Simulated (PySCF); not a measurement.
# The cost of calculations on C8H11NSi

C8H11NSi (SMILES c1cc(C2C[SiH2]C2)ccn1) has 21 atoms, and is taken here as neutral and with spin multiplicity 1. An NMR calculation at the PBE0/pcSseg-1 level (232 basis functions) took 94 s in PySCF, on 1 thread of an Arm Neoverse N1. Every run below took under five minutes.

Neighbour distances include: Si–C 1.90 Å, C–N 1.33 Å, C–C 1.39 to 1.57 Å, Si–H 1.50 Å. NMR calculations, run with PySCF 2.14.0 (with in-house routines). Settings: pcSseg-1 (232 functions); density fitting. Hardware for each run: 1 thread of an Arm Neoverse N1.

| Method | Mean C shielding (ppm) | Mean H shielding (ppm) | HOMO–LUMO gap (eV) | Wall time | Notes |
| --- | --- | --- | --- | --- | --- |
| PBE0 | 82.6 | 26.41 | 6.69 | 94 s | continuum solvent, water |
| mPW1PW91 | 82.3 | 26.62 | 6.53 | 90 s |  |

No cost ratio is given, since the runs differ in settings.

Each time is the wall time of a single run on a shared host, where other jobs can slow it. The results hold for the settings shown, and need not be converged.
